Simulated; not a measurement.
# What PBE and PBE0 cost for CH6InNSe

CH6InNSe (SMILES [NH2][InH][CH2][SeH]) has 10 atoms, and is taken here as neutral and with spin multiplicity 1. A geometry optimisation at the PBE0-D4/def2-TZVP level (196 basis functions) needed 57 s, on 4 threads of an Intel Xeon Platinum 8488C (Sapphire Rapids). Every run below took under a minute.

Neighbour distances at the start include: In–N 2.04 Å, In–C 2.18 Å, C–Se 1.99 Å, In–H 1.73 Å. Geometry optimisation, run with an electronic-structure code. Settings: def2-TZVP (196 functions); core potential. PBE0-D4 took 57 s on 4 threads of an Intel Xeon Platinum 8488C (Sapphire Rapids). Result: energy −2687.78725 hartree, dipole 1.66 D.

Neighbour distances at the start include: In–N 2.00 Å, In–C 2.08 Å, C–Se 1.99 Å, In–H 0.43 Å. Geometry optimisation, run with an electronic-structure code. Settings: def2-SVP (116 functions); core potential. PBE-D4 took 28 s on 4 threads of an Intel Xeon Platinum 8488C (Sapphire Rapids). Result: energy −2687.28222 hartree, dipole 1.07 D.

The PBE0-D4/def2-TZVP run was launched with `dft run in.yaml --threads 4 --pin off --events-out ev --progress --plain --max-ram 10444MiB`.

Times are wall-clock times, each measured once on a host shared with other jobs, which makes it rough. The times of the program are those of a development build of December 2026. Unless noted, its times include a search for a lower state from other starts. Results belong to these settings; their convergence is not shown here.
